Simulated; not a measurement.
# The cost of calculations on C22H13CuS

C22H13CuS has 37 atoms, and is taken here with a charge of −1 and with spin multiplicity 2. A run at the PBE0-D4/def2-TZVP level (842 basis functions) took 11 s, on one NVIDIA H100 GPU and 2 threads of an AMD EPYC 7R13 (Zen 3). Every run below took under a minute.

Neighbour distances: Cu–S 2.13 Å, C–S 1.77 Å, C–C 1.23 to 1.42 Å, C–H 1.10 Å. Single points, computed with an electronic-structure code. Settings: def2-TZVP (842 functions); unrestricted; no search from other starts; density fitting. Hardware for each run: one NVIDIA H100 GPU and 2 threads of an AMD EPYC 7R13 (Zen 3).

| Method | Energy (hartree) | Wall time | Notes |
| --- | --- | --- | --- |
| PBE-D4 | −2883.74373 | 7.0 s | started from an earlier run |
| PBE0-D4 | −2883.80557 | 11 s |  |
| r²SCANh-D4 | −2884.59294 | 12 s | started from an earlier run |

No ratio to PBE-D4 is drawn for PBE0-D4 or r²SCANh-D4, because of different settings or a start from an earlier run.

The PBE0-D4 run was launched with `dft run in.yaml --threads 2 --pin off --events-out ev --progress --plain --max-ram 32768MiB --backend cuda --devices 0, --max-vram 18GiB`.

Each time is the wall time of a single run on a shared host, where other jobs can slow it. Other jobs may have used the GPU too. The times of the program are those of a development build of December 2026. The results hold for the settings shown, and need not be converged.
